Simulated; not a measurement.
# C4H6FGa at 3 levels of theory: results, times and hardware

C4H6FGa (SMILES C#[C][Ga]([CH3])[CH2]F) has 12 atoms, and is taken here as neutral and with spin multiplicity 1. A run at the CCSD(T)/def2-SVP level (132 basis functions) took 29 s, on 2 threads of an Intel Xeon Platinum 8259CL (Cascade Lake). Every run below took under a minute.

Neighbour distances: Ga–C 1.93 to 1.98 Å, C–F 1.38 Å, C–C 1.22 Å, C–H 1.08 to 1.11 Å. Single points, run with an electronic-structure code. Each one ran with 2 threads of an Intel Xeon Platinum 8259CL (Cascade Lake).

| Method | Basis | Energy (hartree) | Correlation energy (hartree) | Wall time | Notes |
| --- | --- | --- | --- | --- | --- |
| MP2 | def2-TZVPP (287 functions) | −2178.80935 | −1.12284 | 11 s | 14 frozen orbitals |
| CCSD(T) | def2-SVP (132 functions) | −2178.12780 | −0.99139 | 29 s | 14 frozen orbitals |

No ratio is drawn from the two times, since the runs differ in settings.

Another geometry was used too. Neighbour distances: Ga–C 1.97 to 2.03 Å, C–F 1.45 Å, C–C 1.21 Å, C–H 1.06 to 1.09 Å. Single point, run with an electronic-structure code. Settings: def2-SVP (132 functions); no search from other starts. r²SCAN-D4 took 2.5 s on 2 threads of an Intel Xeon Platinum 8259CL (Cascade Lake). Result: energy −2180.05448 hartree, HOMO–LUMO gap 4.71 eV.

The CCSD(T)/def2-SVP run was launched with `dft run input.yaml --threads 2 --pin off --max-ram 5220MiB --events-out events.jsonl --progress --plain --runs-dir runs`.

Times are wall-clock times, each measured once on a host shared with other jobs, which makes it rough. The program was a development build of December 2026, and later builds may differ in speed. Unless noted, its times include a search for a lower state from other starts. The results hold for the settings shown, and need not be converged.
